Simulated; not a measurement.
# What PBEsol and HSE06 cost for Ag15In16S32

The system is a supercell of composition Ag15In16S32 with a charge of −1 per cell. A run at the HSE06 level (63 atoms, 1×1×1 shifted k mesh) needed 49 s, on one NVIDIA GB300 GPU and 8 threads of an Arm Neoverse V2. Every run below took under a minute.

Cell: 63 atoms, edges of 11.606, 11.606 and 11.327 Å, angles of 90°, 24.22 Å³ per atom. Single point with forces, populations and analysis of states, run with an electronic-structure code. Settings: plane waves to 420 eV with PAW; a 1×1×1 shifted k mesh; no spin polarisation; symmetry off. HSE06 took 49 s on one NVIDIA GB300 GPU and 8 threads of an Arm Neoverse V2. Result: gap 2.43 eV, largest force 0.443 eV/Å.

Starting cell: 63 atoms, edges of 11.606, 11.606 and 11.327 Å, angles of 90°, 24.22 Å³ per atom. Its atoms' positions may differ from those above. Relaxation of the atoms, computed with an electronic-structure code. Further output: populations. Settings: plane waves to 420 eV with PAW; a 1×1×1 shifted k mesh; no spin polarisation; symmetry off. PBEsol took 10 s on one NVIDIA GB300 GPU and 8 threads of an Arm Neoverse V2. Result: gap 1.35 eV.

The HSE06 run was launched with `dft run in.yaml --threads 8 --pin off --max-ram 118750MiB --runs-dir r --events-out ev --progress --plain --backend cuda --devices 0,`.

Each time is the wall time of a single run on a shared host, where other jobs can slow it. Other jobs may have used the GPU too. The times of the program are those of a development build of December 2026. Gaps lie between the cell's highest filled and lowest empty level on the k mesh. Results belong to these settings; their convergence is not shown here.
